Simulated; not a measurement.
# The cost of calculations on Al4Sb5H16

Al4Sb5H16 has 25 atoms, and is taken here with a charge of +1 and with spin multiplicity 1. A run at the MP2/def2-SVP level (282 basis functions) finished in 25 s, on 4 threads of an Arm Neoverse V1, building on an earlier run.

Neighbour distances: Al–Sb 2.70 to 2.75 Å, Sb–H 1.71 Å, Al–H 1.59 Å. Single points, run with an electronic-structure code. Settings: def2-SVP (282 functions); no search from other starts; core potential; started from an earlier run. Hardware for each run: 4 threads of an Arm Neoverse V1.
- PBE-D4: 11 s; energy −2179.52601 hartree, HOMO–LUMO gap 4.00 eV
- r²SCAN-D4 (also forces): 23 s; energy −2180.47191 hartree, HOMO–LUMO gap 4.36 eV
- PBE0-D4: 19 s; energy −2179.70829 hartree, HOMO–LUMO gap 5.65 eV
- MP2 (40 frozen orbitals): 25 s; energy −2173.69592 hartree, correlation energy −0.90237 hartree

No ratio to PBE-D4 is drawn for r²SCAN-D4, PBE0-D4 or MP2, because of different settings or a start from an earlier run.

The MP2 run was launched with `dft run in.yaml --threads 4 --pin off --events-out ev --progress --plain --max-ram 6963MiB`.

Times are wall-clock times, each measured once on a shared host, where other jobs can slow it. The program was a development build of December 2026, and later builds may differ in speed. Results belong to these settings; their convergence is not shown here.
